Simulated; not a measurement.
# How long does PBE0 take for C11H12N4?

C11H12N4 (SMILES CN(C)c1ccc(-c2ncccn2)nc1) has 27 atoms, and is taken here as neutral and with spin multiplicity 3, which need not be its ground state. A run at the PBE0-D4/def2-SVP level (270 basis functions) finished in 9.5 s, on 6 threads of an Intel Xeon 6975P-C (Granite Rapids).

Neighbour distances: C–N 1.33 to 1.45 Å, C–C 1.39 to 1.48 Å, C–H 1.10 to 1.11 Å. Single points, run with an electronic-structure code. Settings: def2-SVP (270 functions); unrestricted; no search from other starts. Hardware for each run: 6 threads of an Intel Xeon 6975P-C (Granite Rapids).

| Method | Energy (hartree) | Wall time | Notes |
| --- | --- | --- | --- |
| PBE-D4 | −644.06516 | 5.5 s | started from an earlier run |
| PBE0-D4 | −644.09380 | 9.5 s |  |

No cost ratio is given, since the runs differ in settings.

The PBE0-D4 run was launched with `dft run in.yaml --threads 6 --pin off --events-out ev --progress --plain --max-ram 7833MiB`.

Times are wall-clock times, each measured once on a host shared with other jobs, which makes it rough. The times of the program are those of a development build of December 2026. Results belong to these settings; their convergence is not shown here.
